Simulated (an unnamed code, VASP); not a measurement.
# Hf6NbO16 at 3 levels of theory: results, times and hardware

The system is a supercell of composition Hf6NbO16 with a charge of −3 per cell. A run at the HSE06 level (23 atoms, 1×1×1 shifted k mesh) needed 7.0 s in the unnamed code, on one NVIDIA H100 GPU and 2 threads of an AMD EPYC 7R13 (Zen 3), building on an earlier run.

Cell: 23 atoms, edges of 7.471, 6.784 and 7.336 Å, angles of 63.8°, 65.7° and 61.7°, 12.35 Å³ per atom. Single points with forces, computed with the unnamed code. Settings: a 1×1×1 shifted k mesh; no spin polarisation. Hardware for each run: one NVIDIA H100 GPU and 2 threads of an AMD EPYC 7R13 (Zen 3).
- PBE (plane waves to 550 eV with PAW (an earlier set)): 3.4 s; gap 3.31 eV, largest force 0.012 eV/Å
- r²SCAN (plane waves to 500 eV with PAW (an earlier set)): 2.5 s; gap 3.67 eV, largest force 0.286 eV/Å
- HSE06 (plane waves to 420 eV with PAW (an earlier set); started from an earlier run; also populations and analysis of states): 7.0 s; gap 4.81 eV, largest force 0.646 eV/Å

No ratio to PBE is drawn for r²SCAN or HSE06, since the runs differ in settings.

The cell is the same as above. Single points with forces and stress, run with VASP 6.6.1. Settings: a 1×1×1 shifted k mesh; no spin polarisation.
- PBE (plane waves to 520 eV with PAW (Hf_pv, Nb_sv, O)): 1 MPI rank on an Intel Xeon Platinum 8481C (Sapphire Rapids); largest force 0.290 eV/Å
- r²SCAN (plane waves to 580 eV with PAW (Hf_pv, Nb_sv, O); symmetry off; also fields on a grid): 1 MPI rank on an Intel Xeon (Emerald Rapids); largest force 0.424 eV/Å
- HSE06 (plane waves to 520 eV with PAW (Hf_pv, Nb_sv, O); PRECFOCK = Fast; symmetry off; also fields on a grid): 1 MPI rank on an Intel Xeon (Emerald Rapids); largest force 0.614 eV/Å

Each step of the HSE06 (VASP) run was launched with `mpirun -np 1 vasp_std > vasp.out`.

Each time is the wall time of a single run on a shared host, where other jobs can slow it. Other jobs may have used the GPU too. The times of the unnamed code are those of a development build of December 2026. Gaps lie between the cell's highest filled and lowest empty level on the k mesh. The 1×1×1 mesh is coarse, and a denser one would cost more. Results belong to these settings; their convergence is not shown here.
